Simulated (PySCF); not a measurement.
# Timings for C5H8ClFO: X3LYP and PBE0

C5H8ClFO (SMILES FC1COCC(Cl)C1) has 16 atoms, and is taken here as neutral and with spin multiplicity 1. An NMR calculation at the PBE0/pcSseg-1 level (183 basis functions) finished in 28 s in PySCF, on 1 thread of an Arm Neoverse V2. Every run below took under a minute.

Neighbour distances include: C–Cl 1.78 Å, C–F 1.38 Å, C–O 1.40 to 1.41 Å, C–C 1.52 to 1.53 Å. NMR calculations with field gradients, run with PySCF 2.14.0 (with in-house routines). Settings: density fitting. Each run used 1 thread of an Arm Neoverse V2.

| Method | Basis | Mean C shielding (ppm) | Mean H shielding (ppm) | HOMO–LUMO gap (eV) | Wall time | Notes |
| --- | --- | --- | --- | --- | --- | --- |
| PBE0 | pcSseg-1 (183 functions) | 118.8 | 28.18 | 8.38 | 28 s | also fields on a grid |
| X3LYP | pcseg-1 (156 functions) | 122.0 | 28.40 | 7.98 | 18 s |  |

No cost ratio is given, since the runs differ in settings.

Times are wall-clock times, each measured once on a host shared with other jobs, which makes it rough. The results hold for the settings shown, and need not be converged.
